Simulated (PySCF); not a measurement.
C6H12F2O2Si3 at 2 levels of theory: results, times and hardware

C6H12F2O2Si3 (SMILES C=C[SiH](F)O[SiH](C=C)O[SiH](F)C=C) has 25 atoms, and is taken here as neutral and with spin multiplicity 1. An NMR calculation at the mPW1PW91/6-31G* level (218 basis functions) needed 56 s in PySCF, on 1 thread of an Intel Xeon Platinum 8581C (Emerald Rapids).

Neighbour distances include: Si–F 1.61 to 1.62 Å, Si–O 1.61 to 1.63 Å, Si–C 1.88 Å, C–C 1.32 to 1.33 Å. NMR calculation, run with PySCF 2.14.0 (with in-house routines). Settings: 6-31G* (218 functions); density fitting. mPW1PW91 took 56 s on 1 thread of an Intel Xeon Platinum 8581C (Emerald Rapids). Result: mean C shielding 66.3 ppm, mean H shielding 26.35 ppm, HOMO–LUMO gap 7.16 eV.

Another geometry was used too. Neighbour distances include: Si–F 1.59 Å, Si–O 1.64 to 1.66 Å, Si–C 1.88 to 1.89 Å, C–C 1.34 Å. NMR calculation, run with PySCF 2.14.0 (with in-house routines). Settings: cc-pVDZ (254 functions); density fitting. KT3 took 96 s on 1 thread of an Intel Xeon Platinum 8581C (Emerald Rapids). Result: mean C shielding 70.3 ppm, mean H shielding 25.82 ppm, HOMO–LUMO gap 5.27 eV.

Each time is the wall time of a single run on a host shared with other jobs, which makes it rough. Results belong to these settings; their convergence is not shown here.
